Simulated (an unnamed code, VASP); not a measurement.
# Cd3Zn5Ge8P16: results and run times by method

The system is a periodic cell of composition Cd3Zn5Ge8P16. A run at the HSE06 level (64 atoms, 1×1×1 k mesh) finished in 21 s in the unnamed code, on one NVIDIA GB200 GPU and 8 threads of an Arm Neoverse V2.

Cell: 64 atoms, space group P1, edges of 11.055, 11.053 and 10.788 Å, angles of 90°, 20.60 Å³ per atom. Single point with forces, populations and analysis of states, computed with the unnamed code. Settings: plane waves to 420 eV with PAW; a 1×1×1 k mesh; no spin polarisation. HSE06 took 21 s on one NVIDIA GB200 GPU and 8 threads of an Arm Neoverse V2. Result: gap 1.88 eV, largest force 0.551 eV/Å.

The forces show that the atoms are well away from equilibrium.

The cell is the same as above. Single point with forces and stress, computed with VASP 6.6.1. Settings: plane waves to 550 eV with PAW (Cd, Ge_d, P, Zn); a 1×1×1 shifted k mesh; no spin polarisation; symmetry off. PBEsol result: gap 1.43 eV, pressure 0.1 GPa, largest force 0.052 eV/Å.

The HSE06 run was launched with `dft run in.yaml --threads 8 --pin off --max-ram 118750MiB --runs-dir r --events-out ev --progress --plain --backend cuda --devices 0, --max-vram 170GiB`.

Times are wall-clock times, each measured once on a shared host, where other jobs can slow it. Other jobs may have used the GPU too. The unnamed code was a development build of December 2026, and later builds may differ in speed. Gaps are read on the k mesh, which can miss the band edges. Results belong to these settings; their convergence is not shown here.
